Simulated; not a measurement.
Timings for CoAl: PBE, r²SCAN and more

The system is a periodic cell of composition CoAl. A run at the r²SCAN level (32 atoms, 2×2×2 k mesh) finished in 3.4 s, on 8 threads of an Intel Xeon Platinum 8488C (Sapphire Rapids). Every run below took under ten seconds.

Cell: 32 atoms, space group Pm-3m, edges of 8.065 Å, angles of 60°, 11.59 Å³ per atom. Single points with forces and stress, computed with an electronic-structure code. Settings: a 2×2×2 k mesh; no spin polarisation.

Method  Basis                         Gap (eV)  Pressure (GPa)  Wall time  Hardware
PBE     PAW (an earlier set), 420 eV  none      0.4             1.5 s      8 threads, Intel Xeon Platinum 8488C (Sapphire Rapids)
PBEsol  PAW (an earlier set), 420 eV  none      −5.2            1.8 s      8 threads, Intel Xeon Platinum 8488C (Sapphire Rapids)
r²SCAN  PAW (an earlier set), 500 eV  none      −5.6            3.4 s      8 threads, Intel Xeon Platinum 8488C (Sapphire Rapids)
r²SCAN  PAW (an earlier set), 500 eV  none      −5.6            5.2 s      1 × NVIDIA H100 + 2 threads, AMD EPYC 7R13 (Zen 3)

No ratio to PBE is drawn for r²SCAN (CPU) or r²SCAN (GPU), since the runs differ in hardware or settings.

The r²SCAN (CPU) run was launched with:
    dft run input.yaml --threads 8 --pin off --max-ram 18841MiB --backend cpu --events-out ev --progress --plain --runs-dir out

Times are wall-clock times, each measured once on a host shared with other jobs, which makes it rough. Other jobs may have used the GPU too. The program was a development build of December 2026, and later builds may differ in speed. The 2×2×2 mesh is coarse, and a denser one would cost more. Results belong to these settings; their convergence is not shown here.
